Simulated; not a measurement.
Timings for C5H7NO3: r²SCAN, CCSD(T) and more

C5H7NO3 (SMILES NC(=O)C1CC(O)=CO1) has 16 atoms, and is taken here as neutral and with spin multiplicity 1. A run at the CCSD(T)/def2-SVP level (161 basis functions) finished in 90 s, on 2 threads of an Intel Xeon Platinum 8488C (Sapphire Rapids). Every run below took under five minutes.

Neighbour distances include: C–O 1.21 to 1.43 Å, C–N 1.35 Å, C–C 1.34 to 1.54 Å, O–H 0.96 Å. Single points, computed with an electronic-structure code. Hardware for each run: 2 threads of an Intel Xeon Platinum 8488C (Sapphire Rapids).

Method   Basis                       Energy (hartree)  Correlation energy (hartree)  Wall time  Notes
MP2      def2-TZVPP (377 functions)  −474.32828        −1.70283                      26 s       9 frozen orbitals
CCSD(T)  def2-SVP (161 functions)    −473.53812        −1.46535                      90 s       9 frozen orbitals

No ratio is drawn from the two times, since the runs differ in settings.

Another geometry was used too. Neighbour distances include: C–O 1.21 to 1.43 Å, C–N 1.34 Å, C–C 1.33 to 1.54 Å, O–H 0.96 Å. Single point, computed with an electronic-structure code. Settings: def2-SVP (161 functions); no search from other starts. r²SCAN-D4 took 2.6 s on 2 threads of an Intel Xeon Platinum 8488C (Sapphire Rapids). Result: energy −474.54661 hartree, HOMO–LUMO gap 4.51 eV.

The CCSD(T)/def2-SVP run was launched with:
    dft run input.yaml --threads 2 --pin off --max-ram 5220MiB --events-out events.jsonl --progress --plain --runs-dir runs

Times are wall-clock times, each measured once on a shared host, where other jobs can slow it. The times of the program are those of a development build of December 2026. Unless noted, its times include a search for a lower state from other starts. Results belong to these settings; their convergence is not shown here.
